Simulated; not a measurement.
# C5H10O3 at 3 levels of theory: results, times and hardware

C5H10O3 (SMILES COC1(OC)CCO1) has 18 atoms, and is taken here as neutral and with spin multiplicity 1. A run at the CCSD(T)/def2-SVP level (162 basis functions) finished in 5.4 min, on 2 threads of an AMD EPYC (Zen 3). Every run below took under ten minutes.

Neighbour distances: C–O 1.37 to 1.44 Å, C–C 1.54 Å, C–H 1.10 to 1.11 Å. Single points, run with an electronic-structure code. Each run used 2 threads of an AMD EPYC (Zen 3).
- MP2 (def2-TZVPP, 388 functions; 8 frozen orbitals): 71 s; energy −421.42067 hartree, correlation energy −1.55225 hartree
- CCSD(T) (def2-SVP, 162 functions; 8 frozen orbitals): 5.4 min; energy −420.73077 hartree, correlation energy −1.34918 hartree

No cost ratio is given, since the runs differ in settings.

Another geometry was used too. Neighbour distances: C–O 1.38 to 1.43 Å, C–C 1.53 to 1.54 Å, C–H 1.08 to 1.10 Å. Single point, run with an electronic-structure code. Settings: def2-SVP (162 functions); no search from other starts. r²SCAN-D4 took 8.4 s on 2 threads of an AMD EPYC (Zen 3). Result: energy −421.62710 hartree, HOMO–LUMO gap 8.03 eV.

The CCSD(T)/def2-SVP run was launched with `dft run input.yaml --threads 2 --pin off --max-ram 5220MiB --events-out events.jsonl --progress --plain --runs-dir runs`.

Times are wall-clock times, each measured once on a shared host, where other jobs can slow it. The program was a development build of December 2026, and later builds may differ in speed. Unless noted, its times include a search for a lower state from other starts. The results hold for the settings shown, and need not be converged.
